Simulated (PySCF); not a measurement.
# What BLYP and B3LYP cost for C2H4O3S

C2H4O3S has 10 atoms, and is taken here as neutral and with spin multiplicity 1. A run at the B3LYP-D3(BJ)/ma-def2-TZVP level (240 basis functions) finished in 11 s in PySCF, on 1 thread of an AMD EPYC 7B13 (Zen 3).

Neighbour distances: S–O 1.51 to 1.68 Å, C–O 1.34 to 1.42 Å, C–C 1.53 Å, C–H 1.11 to 1.13 Å. Single points, run with PySCF 2.14.0 (with in-house routines). Settings: ma-def2-TZVP (240 functions); density fitting. Hardware for each run: 1 thread of an AMD EPYC 7B13 (Zen 3).
- BLYP-D3(BJ): 31 s; energy −702.49996 hartree, HOMO–LUMO gap 0.94 eV, dipole 2.40 D
- B3LYP-D3(BJ): 11 s; energy −702.54953 hartree, HOMO–LUMO gap 2.66 eV, dipole 2.47 D
- PBE0-D3(BJ): 11 s; energy −702.04785 hartree, HOMO–LUMO gap 3.07 eV, dipole 2.47 D

At the same numerical settings on the same kind of machine, PBE0-D3(BJ) took about 0.37 times as long as BLYP-D3(BJ). A ratio under one can come from fewer iterations or a quieter host.

Each time is the wall time of a single run on a shared host, where other jobs can slow it. Results belong to these settings; their convergence is not shown here.
